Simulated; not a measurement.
# InPH4O6 at 3 levels of theory: results, times and hardware

The system is a periodic cell of composition InPH4O6. A run at the r²SCAN level (48 atoms, 5×3×3 k mesh) needed 45 s, on 4 threads of an Intel Xeon 6975P-C (Granite Rapids). Every run below took under a minute.

Cell: 48 atoms, space group P2_1/c, edges of 5.451, 10.223 and 10.300 Å, angles of 90°, 120.4° and 90°, 10.31 Å³ per atom. Single points with forces, stress, populations and field gradients, run with an electronic-structure code. Settings: a 5×3×3 k mesh; no spin polarisation. Each one ran with 4 threads of an Intel Xeon 6975P-C (Granite Rapids).
- LDA (plane waves to 420 eV with PAW; also fields on a grid): 25 s; gap 3.91 eV, pressure −4.5 GPa, largest force 0.571 eV/Å
- PBE (plane waves to 420 eV with PAW): 22 s; gap 4.08 eV, pressure 2.3 GPa, largest force 0.015 eV/Å
- r²SCAN (plane waves to 500 eV with PAW; also fields on a grid): 45 s; gap 4.71 eV, pressure −2.7 GPa, largest force 0.518 eV/Å

No ratio to PBE is drawn for r²SCAN, since the runs differ in settings.

The r²SCAN run was launched with `dft run input.yaml --threads 4 --pin off --max-ram 8192MiB --backend cpu --events-out ev --progress --plain --runs-dir out`.

Each time is the wall time of a single run on a host shared with other jobs, which makes it rough. The program was a development build of December 2026, and later builds may differ in speed. Gaps are read on the k mesh, which can miss the band edges. Results belong to these settings; their convergence is not shown here.
